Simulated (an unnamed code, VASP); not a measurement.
# How long does r²SCAN take for ZrN2?

The system is a crystal of composition ZrN2. A relaxation of cell and atoms at the r²SCAN level (6 atoms, 10×10×8 k mesh) finished in 10 min in the unnamed code, on 1 thread of an Intel Xeon at 2.5 GHz (Skylake/Cascade Lake).

Starting cell: 6 atoms, space group P4_2/nmc, edges of 3.677, 3.677 and 5.337 Å, angles of 90°, 12.02 Å³ per atom. Relaxation of cell and atoms, computed with the unnamed code. Settings: plane waves to 500 eV with PAW; a 10×10×8 k mesh; no spin polarisation. r²SCAN took 10 min on 1 thread of an Intel Xeon at 2.5 GHz (Skylake/Cascade Lake). Result: relaxed volume 11.22 Å³/atom, no gap.

Another cell: 6 atoms, space group P4_2/nmc, edges of 4.094, 4.094 and 4.053 Å, angles of 90°, 11.32 Å³ per atom. Single point with forces and stress, computed with VASP 6.6.1. Settings: plane waves to 520 eV with PAW (N, Zr_sv); a 10×10×8 k mesh; no spin polarisation; PBE. Result: no gap, pressure 0.2 GPa.

The r²SCAN run was launched with `dft run input.yaml --threads 1 --pin off --max-ram 2560MiB --backend cpu --events-out ev --progress --plain --runs-dir out`.

Each time is the wall time of a single run on a host shared with other jobs, which makes it rough. The times of the unnamed code are those of a development build of December 2026. Results belong to these settings; their convergence is not shown here.
